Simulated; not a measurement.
# What MP2 and CCSD(T) cost for CH3Al2FGe

CH3Al2FGe has 8 atoms, and is taken here as neutral and with spin multiplicity 1. A run at the CCSD(T)/def2-SVP level (111 basis functions) finished in 12 s, on 2 threads of an Arm Neoverse V2. Every run below took under a minute.

Neighbour distances include: Al–Ge 2.46 Å, Ge–C 2.00 Å, Al–Al 2.70 Å, Al–F 1.79 to 1.96 Å. Single points, run with an electronic-structure code. Hardware for each run: 2 threads of an Arm Neoverse V2.
- MP2 (def2-TZVPP, 236 functions; 21 frozen orbitals): 9.6 s; energy −2699.16337 hartree, correlation energy −0.80375 hartree
- CCSD(T) (def2-SVP, 111 functions; 21 frozen orbitals): 12 s; energy −2698.46654 hartree, correlation energy −0.70788 hartree

No ratio is drawn from the two times, since the runs differ in settings.

The CCSD(T)/def2-SVP run was launched with `dft run input.yaml --threads 2 --pin off --max-ram 4350MiB --events-out events.jsonl --progress --plain --runs-dir runs`.

Times are wall-clock times, each measured once on a host shared with other jobs, which makes it rough. The program was a development build of December 2026, and later builds may differ in speed. Unless noted, its times include a search for a lower state from other starts. Results belong to these settings; their convergence is not shown here.
